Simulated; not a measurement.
# The cost of calculations on Ir2N

Ir2N (SMILES [N]#[Ir][Ir]) has 3 atoms, and is taken here as neutral and with spin multiplicity 2. A geometry optimisation at the B3LYP-D4/def2-TZVPP level (143 basis functions) needed 16 s, on 4 threads of an Intel Xeon Platinum 8488C (Sapphire Rapids). Every run below took under five minutes.

Neighbour distances at the start: Ir–Ir 2.32 Å, Ir–N 1.65 Å. Geometry optimisations, run with an electronic-structure code. Settings: unrestricted; core potential.

| Method | Basis | Energy (hartree) | Dipole (D) | Wall time | Hardware |
| --- | --- | --- | --- | --- | --- |
| LDA | def2-SVP (78 functions) | −262.56877 | 2.76 | 18 s | 2 threads, Intel Xeon at 2.7 GHz |
| r²SCAN-D4 | def2-TZVPP (143 functions) | −263.44663 | 3.24 | 70 s | 4 threads, Intel Xeon Platinum 8488C (Sapphire Rapids) |
| HF | def2-SVP (78 functions) | −261.21879 | 6.48 | 1.7 min | 2 threads, Intel Xeon at 2.7 GHz |
| B3LYP-D4 | def2-TZVPP (143 functions) | −263.44656 | 3.03 | 16 s | 4 threads, Intel Xeon Platinum 8488C (Sapphire Rapids) |
| PBE0-D4 | def2-TZVPP (143 functions) | −263.28048 | 3.19 | 36 s | 4 threads, Arm Neoverse N1 |

No ratio to LDA/def2-SVP is drawn for r²SCAN-D4/def2-TZVPP, B3LYP-D4/def2-TZVPP or PBE0-D4/def2-TZVPP, since the runs differ in hardware and settings. ⟨S²⟩ of the unrestricted determinant reaches 3.87, against 0.75 for a pure spin state.

The B3LYP-D4/def2-TZVPP run was launched with `dft run input.yaml --threads 4 --pin off --max-ram 10240MiB --backend cpu --events-out ev --progress --plain --runs-dir out`.

Times are wall-clock times, each measured once on a shared host, where other jobs can slow it. The times of the program are those of a development build of December 2026. Unless noted, its times include a search for a lower state from other starts. Results belong to these settings; their convergence is not shown here.
